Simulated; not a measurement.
# K8Ta7GaO24: results and run times by method

The system is a supercell of composition K8Ta7GaO24 with a charge of −1 per cell. A run at the HSE06 level (40 atoms, 1×1×1 shifted k mesh) took 46 s, on one NVIDIA H100 GPU and 2 threads of an AMD EPYC 7R13 (Zen 3). Every run below took under a minute.

Cell: 40 atoms, edges of 7.971 Å, angles of 90°, 12.66 Å³ per atom. Single point with forces, populations, fields on a grid and analysis of states, run with an electronic-structure code. Settings: plane waves to 420 eV with PAW; a 1×1×1 shifted k mesh; spin-polarised; symmetry off. HSE06 took 46 s on one NVIDIA H100 GPU and 2 threads of an AMD EPYC 7R13 (Zen 3). Result: gap 0.54 eV, largest force 0.027 eV/Å, net moment 1.00 μB.

At one k point in this cell, the results of HSE06 may be off.

Starting cell: 40 atoms, edges of 7.971 Å, angles of 90°, 12.66 Å³ per atom. Its atoms' positions may differ from those above. Relaxation of the atoms, computed with an electronic-structure code. Further output: populations. Settings: plane waves to 420 eV with PAW; a 1×1×1 shifted k mesh; spin-polarised; symmetry off. PBEsol took 17 s on one NVIDIA H100 GPU and 2 threads of an AMD EPYC 7R13 (Zen 3). Result: gap 0.07 eV, net moment 1.00 μB.

The HSE06 run was launched with `dft run in.yaml --threads 2 --pin off --max-ram 20900MiB --runs-dir r --events-out ev --progress --plain --backend cuda --devices 0, --max-vram 18GiB`.

Each time is the wall time of a single run on a host shared with other jobs, which makes it rough. Other jobs may have used the GPU too. The program was a development build of December 2026, and later builds may differ in speed. With spin, its times can include a search for a lower state. Gaps lie between the cell's highest filled and lowest empty level on the k mesh. The 1×1×1 mesh is coarse, and a denser one would cost more. Results belong to these settings; their convergence is not shown here.
